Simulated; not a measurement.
# Sn2S4 at 8 levels of theory: results, times and hardware

Sn2S4 has 6 atoms, and is taken here with a charge of +1 and with spin multiplicity 2. A run at the CCSD(T)/def2-SVP level (124 basis functions) finished in 75 s, on 4 threads of an Arm Neoverse V1, building on an earlier run.

Neighbour distances: Sn–S 2.51 to 2.78 Å, S–S 2.07 to 2.08 Å. Single points, computed with an electronic-structure code. Settings: unrestricted; no search from other starts; core potential; started from an earlier run. Each run used 4 threads of an Arm Neoverse V1.

| Method | Basis | Energy (hartree) | Correlation energy (hartree) | Wall time | Notes |
| --- | --- | --- | --- | --- | --- |
| PBE-D4 | def2-TZVP (248 functions) | −2020.67986 | – | 9.0 s | also forces |
| r²SCAN-D4 | def2-TZVP (248 functions) | −2021.37998 | – | 20 s |  |
| B3LYP-D4 | def2-TZVP (248 functions) | −2021.54713 | – | 25 s |  |
| HSE06-D4 | def2-TZVP (248 functions) | −2020.75790 | – | 28 s |  |
| PBE0-D4 | def2-TZVP (248 functions) | −2020.78788 | – | 32 s |  |
| B2PLYP | def2-TZVP (248 functions) | −2020.38840 | – | 26 s | 28 frozen orbitals |
| MP2 | def2-TZVP (248 functions) | −2018.01966 | −1.27064 | 18 s | 28 frozen orbitals |
| CCSD(T) | def2-SVP (124 functions) | −2016.93729 | −0.76577 | 75 s | 28 frozen orbitals |

No ratio to PBE-D4/def2-TZVP is drawn for the higher levels, since the runs differ in settings.

The CCSD(T)/def2-SVP run was launched with `dft run in.yaml --threads 4 --pin off --events-out ev --progress --plain --max-ram 4787MiB`.

Each time is the wall time of a single run on a host shared with other jobs, which makes it rough. The times of the program are those of a development build of December 2026. The results hold for the settings shown, and need not be converged.
